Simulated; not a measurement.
# SnSi2H6: results and run times by method

SnSi2H6 (SMILES [SiH2]1[SiH2][SnH2]1) has 9 atoms, and is taken here as neutral and with spin multiplicity 1. A run at the CCSD(T)/def2-TZVPP level (218 basis functions) finished in 91 s, on 2 threads of an AMD EPYC 7B13 (Zen 3). Every run below took under five minutes.

Neighbour distances: Sn–Si 2.56 Å, Si–Si 2.34 Å, Sn–H 1.70 Å, Si–H 1.49 Å. Single points, run with an electronic-structure code. Settings: core potential. Each one ran with 2 threads of an AMD EPYC 7B13 (Zen 3).

| Method | Basis | Energy (hartree) | Correlation energy (hartree) | HOMO–LUMO gap (eV) | Wall time | Notes |
| --- | --- | --- | --- | --- | --- | --- |
| BLYP-D4 | def2-TZVPP (218 functions) | −796.80234 | – | 3.83 | 2.8 s |  |
| revPBE-D4 | def2-TZVPP (218 functions) | −796.81006 | – | 3.78 | 2.8 s |  |
| B97M-V | def2-TZVPP (218 functions) | −796.72133 | – | 4.02 | 11 s |  |
| r²SCAN-D4 | def2-TZVPP (218 functions) | −796.89030 | – | 4.11 | 6.0 s | also forces |
| HSE06-D4 | def2-TZVPP (218 functions) | −796.61361 | – | 4.70 | 4.4 s |  |
| PBE0-D4 | def2-TZVPP (218 functions) | −796.62957 | – | 5.45 | 3.8 s |  |
| r²SCANh-D4 | def2-TZVPP (218 functions) | −796.87598 | – | 4.73 | 6.0 s |  |
| B2PLYP | def2-TZVPP (218 functions) | −796.39798 | – | – | 8.0 s | 14 frozen orbitals |
| MP2 | def2-QZVPP (402 functions) | −795.50319 | −0.81185 | – | 22 s | 14 frozen orbitals |
| RPA@PBE | def2-TZVPP (218 functions) | −795.60211 | −0.98415 | – | 6.0 s | 14 frozen orbitals |
| CCSD(T) | def2-TZVPP (218 functions) | −795.31741 | −0.64501 | – | 91 s | 14 frozen orbitals |

With matching settings and hardware, B2PLYP/def2-TZVPP took about 2.9 times as long as BLYP-D4/def2-TZVPP, RPA@PBE/def2-TZVPP about 2.2 times and CCSD(T)/def2-TZVPP about 33 times. No ratio to BLYP-D4/def2-TZVPP is drawn for r²SCAN-D4/def2-TZVPP or MP2/def2-QZVPP, since the runs differ in settings.

The CCSD(T)/def2-TZVPP run was launched with `dft run in.yaml --threads 2 --pin off --events-out ev --progress --plain --max-ram 4352MiB`.

Each time is the wall time of a single run on a shared host, where other jobs can slow it. The times of the program are those of a development build of December 2026. Unless noted, its times include a search for a lower state from other starts. Results belong to these settings; their convergence is not shown here.
